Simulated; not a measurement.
# What MP2 and CCSD(T) cost for B2Si3H10

B2Si3H10 has 15 atoms, and is taken here as neutral and with spin multiplicity 1. A run at the CCSD(T)/def2-SVP level (132 basis functions) finished in 11 s, on 2 threads of an Intel Xeon Platinum 8488C (Sapphire Rapids). Every run below took under a minute.

Neighbour distances: Si–Si 2.32 to 2.34 Å, B–Si 1.94 to 2.18 Å, Si–H 1.49 to 1.67 Å, B–H 1.21 to 1.34 Å. Single points, computed with an electronic-structure code. Each run used 2 threads of an Intel Xeon Platinum 8488C (Sapphire Rapids).

| Method | Basis | Energy (hartree) | Correlation energy (hartree) | Wall time | Notes |
| --- | --- | --- | --- | --- | --- |
| MP2 | def2-TZVPP (328 functions) | −922.55839 | −0.62647 | 11 s | 17 frozen orbitals |
| CCSD(T) | def2-SVP (132 functions) | −922.18766 | −0.61680 | 11 s | 17 frozen orbitals |

No ratio is drawn from the two times, since the runs differ in settings.

The CCSD(T)/def2-SVP run was launched with `dft run input.yaml --threads 2 --pin off --max-ram 5220MiB --events-out events.jsonl --progress --plain --runs-dir runs`.

Times are wall-clock times, each measured once on a shared host, where other jobs can slow it. The program was a development build of December 2026, and later builds may differ in speed. Unless noted, its times include a search for a lower state from other starts. The results hold for the settings shown, and need not be converged.
